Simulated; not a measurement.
# How long does r²SCAN take for Si2NH2Cl2?

Si2NH2Cl2 (SMILES N=[Si][SiH](Cl)Cl) has 7 atoms, and is taken here as neutral and with spin multiplicity 2. A run at the r²SCAN-D4/def2-SVP level (96 basis functions) took 4.8 s, on 2 threads of an Arm Neoverse V2. Every run below took under ten seconds.

Neighbour distances include: Si–Cl 2.07 Å, Si–Si 2.30 Å, Si–N 1.61 Å, Si–H 1.48 Å. Single points, computed with an electronic-structure code. Settings: unrestricted. Each one ran with 2 threads of an Arm Neoverse V2.

| Method | Basis | Energy (hartree) | Wall time | Notes |
| --- | --- | --- | --- | --- |
| r²SCAN-D4 | def2-SVP (96 functions) | −1554.70839 | 4.8 s | no search from other starts |
| HF | STO-3G (43 functions) | −1535.27376 | 1.2 s |  |

No ratio is drawn from the two times, since the runs differ in settings. ⟨S²⟩ of the unrestricted determinant reaches 1.38, against 0.75 for a pure spin state.

The r²SCAN-D4/def2-SVP run was launched with `dft run input.yaml --threads 2 --pin off --max-ram 4350MiB --events-out events.jsonl --progress --plain --runs-dir runs`.

Times are wall-clock times, each measured once on a shared host, where other jobs can slow it. The program was a development build of December 2026, and later builds may differ in speed. Unless noted, its times include a search for a lower state from other starts. Results belong to these settings; their convergence is not shown here.
